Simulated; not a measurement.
# Timings for AsNH: PBE, CCSD(T) and more

AsNH has 3 atoms, and is taken here as neutral and with spin multiplicity 2. A run at the CCSD(T)/def2-TZVPP level (93 basis functions) finished in 46 s, on 1 thread of an AMD EPYC 7R13 (Zen 3). Every run below took under a minute.

Neighbour distances: As–N 1.95 Å, As–H 1.53 Å. Single points, run with an electronic-structure code.

| Method | Basis | Energy (hartree) | Correlation energy (hartree) | Wall time | Hardware | Notes |
| --- | --- | --- | --- | --- | --- | --- |
| BLYP | def2-QZVPP (176 functions) | −2291.23197 | – | 5.5 s | 1 thread, Arm Neoverse V1 | unrestricted |
| PBE | def2-QZVPP (176 functions) | −2290.78430 | – | 6.0 s | 1 thread, Arm Neoverse V1 | unrestricted |
| B97M-V | def2-QZVPP (176 functions) | −2290.74787 | – | 17 s | 1 thread, Arm Neoverse V1 | unrestricted |
| r²SCAN | def2-QZVPP (176 functions) | −2291.13870 | – | 10 s | 1 thread, Arm Neoverse V1 | unrestricted |
| HF | def2-QZVPP (176 functions) | −2289.22891 | – | 34 s | 1 thread, Arm Neoverse V1 | unrestricted |
| B3LYP | def2-QZVPP (176 functions) | −2291.22165 | – | 7.0 s | 1 thread, Arm Neoverse V1 | unrestricted |
| PBE0 | def2-QZVPP (176 functions) | −2290.83663 | – | 20 s | 1 thread, Arm Neoverse V1 | unrestricted |
| ωB97M-V | def2-QZVPP (176 functions) | −2291.02455 | – | 32 s | 1 thread, Arm Neoverse V1 | unrestricted |
| B2PLYP | def2-QZVPP (176 functions) | −2290.72120 | – | 40 s | 1 thread, Arm Neoverse V1 | 15 frozen orbitals; unrestricted |
| CCSD(T) | def2-TZVPP (93 functions) | −2289.48899 | −0.37576 | 46 s | 1 thread, AMD EPYC 7R13 (Zen 3) | 15 frozen orbitals; restricted open-shell |

No ratio to PBE/def2-QZVPP is drawn for the higher levels, because of different hardware or settings or searches for a lower state. ⟨S²⟩ of the unrestricted determinant reaches 1.67, against 0.75 for a pure spin state. The T1 diagnostic reaches 0.054, so coupled cluster is less dependable here than usual.

The CCSD(T)/def2-TZVPP run was launched with `dft run in.yaml --threads 1 --pin off --events-out ev --progress --plain --max-ram 4096MiB --backend cpu`.

Times are wall-clock times, each measured once on a host shared with other jobs, which makes it rough. The times of the program are those of a development build of December 2026. Unless noted, its times include a search for a lower state from other starts. Results belong to these settings; their convergence is not shown here.
